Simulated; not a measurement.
# How long does CCSDT(Q) take for AlBCl?

AlBCl has 3 atoms, and is taken here with a charge of +1 and with spin multiplicity 1. A run at the CCSDT(Q)/cc-pVDZ level (50 basis functions) needed 14 s, on 1 thread of an Intel Xeon Platinum 8259CL (Cascade Lake). Every run below took under a minute.

Neighbour distances: Al–Cl 2.11 Å, Al–B 2.15 Å. Single points, run with an electronic-structure code. Settings: cc-pVDZ (50 functions). Hardware for each run: 1 thread of an Intel Xeon Platinum 8259CL (Cascade Lake).

| Method | Energy (hartree) | Correlation energy (hartree) | Wall time | Notes |
| --- | --- | --- | --- | --- |
| PBE | −726.71650 | – | 16 s | unrestricted |
| r²SCAN | −727.00412 | – | 29 s | unrestricted |
| HF | −725.76158 | – | 3.6 s | unrestricted |
| B3LYP | −727.11821 | – | 9.0 s | unrestricted |
| PBE0 | −726.77766 | – | 8.0 s | unrestricted |
| ωB97M-V | −727.04071 | – | 17 s | unrestricted |
| B2PLYP | −726.78999 | – | 16 s | 11 frozen orbitals; unrestricted |
| MP2 | −725.96776 | −0.22799 | 1.3 s | 11 frozen orbitals |
| RPA@PBE | −726.14160 | −0.42263 | 26 s | 11 frozen orbitals; unrestricted |
| CCSD(T) | −726.02075 | −0.25916 | 17 s | 11 frozen orbitals; unrestricted |
| CCSDT(Q) | −726.02505 | −0.28528 | 14 s | 11 frozen orbitals |

No ratio to PBE is drawn for the higher levels, because of different settings or searches for a lower state. ⟨S²⟩ of the unrestricted determinant reaches 0.82, against 0.00 for a pure spin state. The T1 diagnostic reaches 0.094, so coupled cluster is less dependable here than usual.

The CCSDT(Q) run was launched with `dft run in.yaml --threads 1 --pin off --events-out ev --progress --plain --max-ram 2393MiB`.

Times are wall-clock times, each measured once on a host shared with other jobs, which makes it rough. The program was a development build of December 2026, and later builds may differ in speed. Unless noted, its times include a search for a lower state from other starts. Results belong to these settings; their convergence is not shown here.
